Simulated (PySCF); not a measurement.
# What B97-D and PBE0 cost for C7H4S

C7H4S (SMILES C#CC#CC(S)C#C) has 12 atoms, and is taken here as neutral and with spin multiplicity 1. An NMR calculation at the PBE0/pcSseg-1 level (163 basis functions) finished in 20 s in PySCF, on 1 thread of an Intel Xeon Platinum 8488C (Sapphire Rapids).

Neighbour distances: C–S 1.88 Å, C–C 1.20 to 1.45 Å, S–H 1.33 Å, C–H 1.05 to 1.10 Å. NMR calculations, run with PySCF 2.14.0 (with in-house routines). Settings: density fitting. Each run used 1 thread of an Intel Xeon Platinum 8488C (Sapphire Rapids).

| Method | Basis | Mean C shielding (ppm) | Mean H shielding (ppm) | HOMO–LUMO gap (eV) | Wall time | Notes |
| --- | --- | --- | --- | --- | --- | --- |
| B97-D | IGLO-II (213 functions) | 119.7 | 29.56 | 3.79 | 35 s | also field gradients and a triplet excitation |
| PBE0 | pcSseg-1 (163 functions) | 116.4 | 28.88 | 5.86 | 20 s | also field gradients |
| mPW1PW91 | pcSseg-1 (163 functions) | 115.7 | 28.53 | 5.91 | 18 s | continuum solvent, chloroform |

No ratio to B97-D/IGLO-II is drawn for PBE0/pcSseg-1 or mPW1PW91/pcSseg-1, since the runs differ in settings.

Each time is the wall time of a single run on a shared host, where other jobs can slow it. Results belong to these settings; their convergence is not shown here.
